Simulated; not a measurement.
# MgGeSb2: results and run times by method

The system is a crystal of composition MgGeSb2. A run at the HSE06 level (8 atoms, 4×4×4 k mesh) took 3.4 min, on one NVIDIA H100 GPU and 2 threads of an AMD EPYC 7R13 (Zen 3). Every run below took under ten minutes.

Cell: 8 atoms, space group R3m, edges of 14.728 Å, angles of 17.7°, 32.35 Å³ per atom. Single points with forces, stress and bands on a path, computed with an electronic-structure code. Settings: no spin polarisation.
- PBE (plane waves to 420 eV with PAW; 6×6×6 mesh): 38 s on 2 threads of an AMD EPYC 7R13 (Zen 3); no gap, pressure 1.2 GPa, largest force 0.210 eV/Å
- r²SCAN (plane waves to 500 eV with PAW; 6×6×6 mesh): 42 s on 2 threads of an AMD EPYC 7R13 (Zen 3); no gap, pressure 0.0 GPa, largest force 0.003 eV/Å
- HSE06 (plane waves to 420 eV with PAW; 4×4×4 mesh): 3.4 min on one NVIDIA H100 GPU and 2 threads of an AMD EPYC 7R13 (Zen 3); no gap, pressure −0.3 GPa, largest force 0.130 eV/Å

No ratio to PBE is drawn for r²SCAN or HSE06, since the runs differ in hardware or settings.

Starting cell: 4 atoms, space group R3m, edges of 7.889 Å, angles of 33.3°, 32.91 Å³ per atom. Relaxations of cell and atoms, run with an electronic-structure code. Settings: a 6×6×6 k mesh; no spin polarisation. Each one ran with 2 threads of an Arm Neoverse V1.
- PBEsol (plane waves to 420 eV with PAW; also fields on a grid): 44 s; relaxed volume 31.50 Å³/atom, no gap
- r²SCAN (plane waves to 500 eV with PAW): 79 s; relaxed volume 31.94 Å³/atom, no gap

No cost ratio is given, since the runs differ in settings.

Starting cell: 4 atoms, space group R3m, edges of 7.811 Å, angles of 33.3°, 31.94 Å³ per atom. Relaxation of cell and atoms, computed with an electronic-structure code. Further output: fields on a grid. Settings: plane waves to 420 eV with PAW; a 4×4×4 k mesh; no spin polarisation. HSE06 took 8.2 min on 2 threads of an Arm Neoverse V1. Result: relaxed volume 31.96 Å³/atom, no gap.

The HSE06 (relaxation) run was launched with `dft run input.yaml --threads 2 --pin off --max-ram 2211MiB --backend cpu --events-out ev --progress --plain --runs-dir out`.

Each time is the wall time of a single run on a host shared with other jobs, which makes it rough. Other jobs may have used the GPU too. The times of the program are those of a development build of December 2026. The results hold for the settings shown, and need not be converged.
